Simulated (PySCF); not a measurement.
C2H13NO2Si3: results and run times by method

C2H13NO2Si3 (SMILES CO[SiH](OC)N([SiH3])[SiH3]) has 21 atoms, and is taken here as neutral and with spin multiplicity 1. An NMR calculation at the PBE0/pcSseg-1 level (222 basis functions) finished in 98 s in PySCF, on 1 thread of an Intel Xeon at 2.7 GHz. Every run below took under five minutes.

Neighbour distances include: Si–O 1.65 Å, Si–N 1.74 to 1.76 Å, C–O 1.40 Å, Si–H 1.49 to 1.50 Å. NMR calculations, run with PySCF 2.14.0 (with in-house routines). Settings: pcSseg-1 (222 functions); density fitting. Hardware for each run: 1 thread of an Intel Xeon at 2.7 GHz.

Method     Mean C shielding (ppm)  Mean H shielding (ppm)  HOMO–LUMO gap (eV)  Wall time  Notes
CAM-B3LYP  132.0                   27.22                   10.19               2.1 min
PBE0       133.9                   27.09                   7.78                98 s       also field gradients

No cost ratio is given, since the runs differ in settings.

Times are wall-clock times, each measured once on a host shared with other jobs, which makes it rough. Results belong to these settings; their convergence is not shown here.
